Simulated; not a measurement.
# How long does HSE06 take for Pb5Te4Se?

The system is a crystal of composition Pb5Te4Se. A run at the HSE06 level (10 atoms, 4×4×4 k mesh) finished in 6.4 min, on 8 threads of an Arm Neoverse V2.

Cell: 10 atoms, space group I4/mmm, edges of 16.363 Å, angles of 164°, 164° and 22.7°, 33.17 Å³ per atom. Single points with forces, stress and bands on a path, computed with an electronic-structure code. Settings: no spin polarisation. Each run used 8 threads of an Arm Neoverse V2.
- PBE (plane waves to 420 eV with PAW; 8×8×8 mesh): 20 s; gap 0.50 eV, pressure 1.6 GPa, largest force 0.018 eV/Å
- r²SCAN (plane waves to 500 eV with PAW; 8×8×8 mesh): 27 s; gap 0.75 eV, pressure 0.9 GPa, largest force 0.006 eV/Å
- HSE06 (plane waves to 420 eV with PAW; 4×4×4 mesh): 6.4 min; gap 0.88 eV, pressure 0.6 GPa, largest force 0.009 eV/Å
- PBE0 (plane waves to 420 eV with PAW; 4×4×4 mesh): 6.3 min; gap 1.43 eV, pressure 0.6 GPa, largest force 0.012 eV/Å

No ratio to PBE is drawn for r²SCAN, HSE06 or PBE0, since the runs differ in settings.

Starting cell: 10 atoms, space group I4/mmm, edges of 16.338 Å, angles of 164°, 164° and 22.7°, 33.03 Å³ per atom. Relaxation of cell and atoms, computed with an electronic-structure code. Settings: plane waves to 500 eV with PAW; an 8×8×8 k mesh; no spin polarisation. r²SCAN+rVV10 took 86 s on 8 threads of an Arm Neoverse V2. Result: relaxed volume 33.17 Å³/atom, gap 0.72 eV.

The HSE06 run was launched with `dft run input.yaml --threads 8 --pin off --max-ram 11059MiB --backend cpu --events-out ev --progress --plain --runs-dir out`.

Each time is the wall time of a single run on a shared host, where other jobs can slow it. The times of the program are those of a development build of December 2026. Gaps are read on the k mesh, which can miss the band edges. The results hold for the settings shown, and need not be converged.
